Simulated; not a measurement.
Timings for AlSi3H9O3: PBE, CCSD(T) and more

AlSi3H9O3 has 16 atoms, and is taken here with a charge of +1 and with spin multiplicity 2. A run at the CCSD(T)/def2-TZVPP level (387 basis functions) needed 2.1 min, on one NVIDIA H100 GPU and 2 threads of an AMD EPYC 7R13 (Zen 3). Every run below took under five minutes.

Neighbour distances: Si–O 1.62 Å, Al–O 1.67 Å, Si–H 1.49 Å. Single points, run with an electronic-structure code. Settings: unrestricted. Hardware for each run: one NVIDIA H100 GPU and 2 threads of an AMD EPYC 7R13 (Zen 3).

Method     Basis                       Energy (hartree)  Correlation energy (hartree)  Wall time  Notes
PBE-D4     def2-TZVPP (387 functions)  −1341.23817       –                             11 s
r²SCAN-D4  def2-TZVPP (387 functions)  −1341.86346       –                             13 s
B3LYP-D4   def2-TZVPP (387 functions)  −1342.18179       –                             16 s
PBE0-D4    def2-TZVPP (387 functions)  −1341.33110       –                             12 s
ωB97M-V    def2-TZVPP (387 functions)  −1341.87365       –                             17 s
B2PLYP     def2-TZVPP (387 functions)  −1341.43293       –                             11 s       23 frozen orbitals
MP2        def2-QZVPP (721 functions)  −1339.86490       −1.17088                      43 s       23 frozen orbitals
CCSD(T)    def2-TZVPP (387 functions)  −1339.86531       −1.21961                      2.1 min    23 frozen orbitals

No ratio to PBE-D4/def2-TZVPP is drawn for the higher levels, because of different settings or searches for a lower state. The T1 diagnostic reaches 0.064, so coupled cluster is less dependable here than usual.

The CCSD(T)/def2-TZVPP run was launched with:
    dft run in.yaml --threads 2 --pin off --events-out ev --progress --plain --max-ram 22528MiB --backend cuda --devices 0, --max-vram 18GiB

Each time is the wall time of a single run on a host shared with other jobs, which makes it rough. Other jobs may have used the GPU too. The program was a development build of December 2026, and later builds may differ in speed. Unless noted, its times include a search for a lower state from other starts. Results belong to these settings; their convergence is not shown here.
